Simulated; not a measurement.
# CH5NSn: results and run times by method

CH5NSn has 8 atoms, and is taken here as neutral and with spin multiplicity 1. A run at the CCSD(T)/def2-TZVPP level (182 basis functions) took 33 s, on 4 threads of an Arm Neoverse V2.

Neighbour distances: Sn–N 1.89 Å, C–N 1.44 Å, Sn–H 1.70 to 1.72 Å, C–H 1.10 Å. The geometry need not be a minimum. Single points, computed with an electronic-structure code. Settings: core potential. Each one ran with 4 threads of an Arm Neoverse V2.

| Method | Basis | Energy (hartree) | Correlation energy (hartree) | HOMO–LUMO gap (eV) | Wall time | Notes |
| --- | --- | --- | --- | --- | --- | --- |
| BLYP-D4 | def2-TZVPP (182 functions) | −310.03252 | – | – | 0.95 s |  |
| PBE-D4 | def2-TZVPP (182 functions) | −309.99086 | – | – | 0.95 s |  |
| B97M-V | def2-TZVPP (182 functions) | −310.10318 | – | – | 4.0 s |  |
| r²SCAN-D4 | def2-TZVPP (182 functions) | −310.13282 | – | – | 1.9 s |  |
| B3LYP-D4 | def2-TZVPP (182 functions) | −310.19577 | – | – | 1.1 s |  |
| PBE0-D4 | def2-TZVPP (182 functions) | −309.99889 | – | 4.36 | 1.1 s |  |
| ωB97M-V | def2-TZVPP (182 functions) | −310.00176 | – | – | 3.5 s |  |
| B2PLYP | def2-TZVPP (182 functions) | −309.81838 | – | – | 2.5 s | 6 frozen orbitals |
| MP2 | def2-QZVPP (346 functions) | −309.47544 | −0.97156 | – | 7.5 s | 6 frozen orbitals |
| RPA@PBE | def2-TZVPP (182 functions) | −309.57876 | −1.12968 | – | 2.7 s | 6 frozen orbitals |
| CCSD(T) | def2-TZVPP (182 functions) | −309.27325 | −0.77633 | – | 33 s | 6 frozen orbitals |

On like hardware and at like settings, B2PLYP/def2-TZVPP took about 0.63 times as long as B97M-V/def2-TZVPP, RPA@PBE/def2-TZVPP about 0.68 times and CCSD(T)/def2-TZVPP about 8.1 times. A ratio under one can come from fewer iterations or a quieter host. No ratio to B97M-V/def2-TZVPP is drawn for MP2/def2-QZVPP, since the runs differ in settings.

The CCSD(T)/def2-TZVPP run was launched with `dft run in.yaml --threads 4 --pin off --events-out ev --progress --plain --max-ram 9574MiB`.

Times are wall-clock times, each measured once on a shared host, where other jobs can slow it. The times of the program are those of a development build of December 2026. Unless noted, its times include a search for a lower state from other starts. Results belong to these settings; their convergence is not shown here.
